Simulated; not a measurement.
# What PBE and CCSDT(Q) cost for Al2

Al2 has 2 atoms, and is taken here with a charge of −1 and with spin multiplicity 6, which need not be its ground state. A run at the CCSDT(Q)/aug-cc-pVDZ level (54 basis functions) needed 37 s, on 1 thread of an AMD EPYC 7R43 (Zen 3).

Neighbour distances: Al–Al 2.55 Å. Single points, computed with an electronic-structure code. Each run used 1 thread of an AMD EPYC 7R43 (Zen 3).

| Method | Basis | Energy (hartree) | Correlation energy (hartree) | Wall time | Notes |
| --- | --- | --- | --- | --- | --- |
| PBE | aug-cc-pVDZ (54 functions) | −484.45301 | – | 8.0 s | unrestricted |
| r²SCAN | aug-cc-pVDZ (54 functions) | −484.67449 | – | 16 s | unrestricted |
| HF | aug-cc-pVDZ (54 functions) | −483.73925 | – | 2.4 s | unrestricted |
| B3LYP | aug-cc-pVDZ (54 functions) | −484.74597 | – | 11 s | unrestricted |
| PBE0 | aug-cc-pVDZ (54 functions) | −484.49896 | – | 8.0 s | unrestricted |
| ωB97M-V | aug-cc-pVDZ (54 functions) | −484.66732 | – | 26 s | unrestricted |
| B2PLYP | aug-cc-pVDZ (54 functions) | −484.46997 | – | 8.5 s | 10 frozen orbitals; unrestricted |
| MP2 | 6-31G* (38 functions) | −483.76169 | −0.06027 | 0.75 s | 10 frozen orbitals; restricted open-shell; also forces |
| RPA@PBE | aug-cc-pVDZ (54 functions) | −483.90375 | −0.18010 | 11 s | 10 frozen orbitals; unrestricted |
| SC-NEVPT2(5,8) | def2-SVP (36 functions) | −483.62949 | – | 1.7 s | frozen core; restricted open-shell |
| CCSD(T) | aug-cc-pVDZ (54 functions) | −483.83631 | −0.09705 | 16 s | 10 frozen orbitals; unrestricted |
| CCSDT(Q) | aug-cc-pVDZ (54 functions) | −483.83838 | −0.09913 | 37 s | 10 frozen orbitals; unrestricted |

No ratio to PBE/aug-cc-pVDZ is drawn for the higher levels, because of different settings or searches for a lower state. The highest filled level lies above zero in at least one run, where the extra charge is then held only by the finite basis. CCSDT(Q)/aug-cc-pVDZ lies 2.07 millihartree below CCSD(T)/aug-cc-pVDZ.

The CCSDT(Q)/aug-cc-pVDZ run was launched with `dft run in.yaml --threads 1 --pin off --events-out ev --progress --plain --max-ram 2393MiB`.

Each time is the wall time of a single run on a host shared with other jobs, which makes it rough. The times of the program are those of a development build of December 2026. Unless noted, its times include a search for a lower state from other starts. Results belong to these settings; their convergence is not shown here.
